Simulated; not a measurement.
# Timings for Ga8AsP7: PBEsol and HSE06

The system is a periodic cell of composition Ga8AsP7. A run at the HSE06+SOC level (64 atoms, 1×1×1 k mesh) needed 8.1 min, on one NVIDIA H100 GPU and 4 threads of an AMD EPYC 7R13 (Zen 3). Every run below took under ten minutes.

Cell: 64 atoms, space group P1, edges of 10.930 Å, angles of 90°, 20.40 Å³ per atom. Single point with forces, populations and analysis of states, run with an electronic-structure code. Settings: plane waves to 420 eV with fully relativistic PAW; a 1×1×1 k mesh; noncollinear spin. HSE06+SOC took 8.1 min on one NVIDIA H100 GPU and 4 threads of an AMD EPYC 7R13 (Zen 3). Result: gap 2.18 eV, largest force 0.063 eV/Å.

Starting cell: 64 atoms, space group P1, edges of 10.930 Å, angles of 90°, 20.40 Å³ per atom. Its atoms' positions may differ from those above. Relaxation of the atoms and part of the cell, computed with an electronic-structure code. Further output: populations. Settings: plane waves to 420 eV with PAW; a 1×1×1 shifted k mesh; no spin polarisation; symmetry off. PBEsol took 9.5 s on one NVIDIA H100 GPU and 4 threads of an AMD EPYC 7R13 (Zen 3). Result: relaxed volume 20.40 Å³/atom, gap 1.85 eV.

The HSE06+SOC run was launched with `dft run in.yaml --threads 4 --pin off --max-ram 42750MiB --runs-dir r --events-out ev --progress --plain --backend cuda --devices 0, --max-vram 37GiB`.

Each time is the wall time of a single run on a host shared with other jobs, which makes it rough. Other jobs may have used the GPU too. The program was a development build of December 2026, and later builds may differ in speed. With spin, its times can include a search for a lower state. Gaps are read on the k mesh, which can miss the band edges. The results hold for the settings shown, and need not be converged.
